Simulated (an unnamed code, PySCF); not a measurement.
# How long does CCSD(T) take for HfN3H6F?

HfN3H6F (SMILES [NH2][Hf]([NH2])([NH2])[F]) has 11 atoms, and is taken here as neutral and with spin multiplicity 1. A run at the CCSD(T)/def2-TZVPP level (264 basis functions) finished in 5.9 min in the unnamed code, on 4 threads of an Arm Neoverse V2. Every run below took under ten minutes.

Neighbour distances: Hf–F 1.93 Å, Hf–N 2.04 Å, N–H 1.01 Å. Single points, computed with the unnamed code. Settings: core potential. Each run used 4 threads of an Arm Neoverse V2.

| Method | Basis | Energy (hartree) | Correlation energy (hartree) | HOMO–LUMO gap (eV) | Dipole (D) | Wall time | Notes |
| --- | --- | --- | --- | --- | --- | --- | --- |
| LDA | def2-TZVPP (264 functions) | −313.95086 | – | 5.00 | – | 1.3 s |  |
| revPBE-D4 | def2-TZVPP (264 functions) | −316.05237 | – | 4.95 | – | 2.2 s |  |
| B97M-V | def2-TZVPP (264 functions) | −316.01371 | – | 5.34 | – | 11 s |  |
| r²SCAN-D4 | def2-TZVPP (264 functions) | −315.96573 | – | 5.80 | 1.95 | 5.5 s | also forces |
| CAM-B3LYP-D4 | def2-TZVPP (264 functions) | −315.94514 | – | 9.12 | – | 3.3 s |  |
| HSE06-D4 | def2-TZVPP (264 functions) | −315.75961 | – | 6.28 | – | 3.3 s |  |
| PBE0-D4 | def2-TZVPP (264 functions) | −315.77397 | – | 7.03 | – | 3.0 s |  |
| PBE-QIDH | def2-TZVPP (264 functions) | −315.65603 | – | – | – | 6.0 s | 4 frozen orbitals |
| MP2 | def2-QZVPP (489 functions) | −315.46511 | −1.34956 | – | – | 19 s | 4 frozen orbitals |
| RPA@PBE | def2-TZVPP (264 functions) | −315.91347 | −1.88507 | – | – | 8.0 s | 4 frozen orbitals |
| CCSD(T) | def2-TZVPP (264 functions) | −315.39352 | −1.29187 | – | – | 5.9 min | 4 frozen orbitals |

With matching settings and hardware, PBE-QIDH/def2-TZVPP took about 4.6 times as long as LDA/def2-TZVPP, RPA@PBE/def2-TZVPP about 6.2 times and CCSD(T)/def2-TZVPP about 270 times. No ratio to LDA/def2-TZVPP is drawn for r²SCAN-D4/def2-TZVPP or MP2/def2-QZVPP, since the runs differ in settings.

Neighbour distances: Hf–F 1.93 Å, Hf–N 2.04 Å, N–H 1.01 Å. Single points, run with PySCF 2.14.0. Settings: density fitting; core potential. Each run used 2 threads of an Intel Xeon Platinum 8259CL (Cascade Lake).

| Method | Basis | Energy (hartree) | Correlation energy (hartree) | HOMO–LUMO gap (eV) | Dipole (D) | Notes |
| --- | --- | --- | --- | --- | --- | --- |
| PBE-D4 | def2-TZVPP (264 functions) | −315.80308 | – | 4.95 | 1.94 |  |
| r²SCAN-D4 | def2-TZVPP (264 functions) | −315.96588 | – | 5.81 | 1.96 |  |
| PBE0-D4 | def2-TZVPP (264 functions) | −315.77404 | – | 7.03 | 1.99 |  |
| PBE-QIDH | def2-TZVPP (264 functions) | −315.65600 | – | – | – | 4 frozen orbitals |
| MP2 | def2-TZVPP (264 functions) | −315.33077 | −1.22917 | – | – | 4 frozen orbitals |
| CCSD(T) | def2-SVP (118 functions) | −314.73978 | −0.99008 | – | – | 4 frozen orbitals |

The CCSD(T)/def2-TZVPP run was launched with `dft run in.yaml --threads 4 --pin off --events-out ev --progress --plain --max-ram 10444MiB`.

Times are wall-clock times, each measured once on a host shared with other jobs, which makes it rough. The times of the unnamed code are those of a development build of December 2026. Unless noted, its times include a search for a lower state from other starts. Results belong to these settings; their convergence is not shown here.
